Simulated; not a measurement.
# How long does PBE0 take for KBr2?

KBr2 has 3 atoms, and is taken here with a charge of +1 and with spin multiplicity 3, which need not be its ground state. A run at the PBE0-D4/def2-TZVP level (129 basis functions) finished in 14 s, on 2 threads of an Arm Neoverse V1. Every run below took under a minute.

Neighbour distances: Br–Br 2.97 Å, K–Br 3.03 Å. Single points, computed with an electronic-structure code. Settings: def2-TZVP (129 functions); unrestricted; no search from other starts. Each one ran with 2 threads of an Arm Neoverse V1.
- PBE-D4 (started from an earlier run): 5.5 s; energy −5747.01702 hartree
- r²SCAN-D4 (started from an earlier run): 11 s; energy −5747.93550 hartree
- PBE0-D4: 14 s; energy −5747.22899 hartree

No ratio to PBE-D4 is drawn for r²SCAN-D4 or PBE0-D4, because of different settings or a start from an earlier run.

The PBE0-D4 run was launched with `dft run in.yaml --threads 2 --pin off --events-out ev --progress --plain --max-ram 4352MiB`.

Each time is the wall time of a single run on a shared host, where other jobs can slow it. The program was a development build of December 2026, and later builds may differ in speed. Results belong to these settings; their convergence is not shown here.
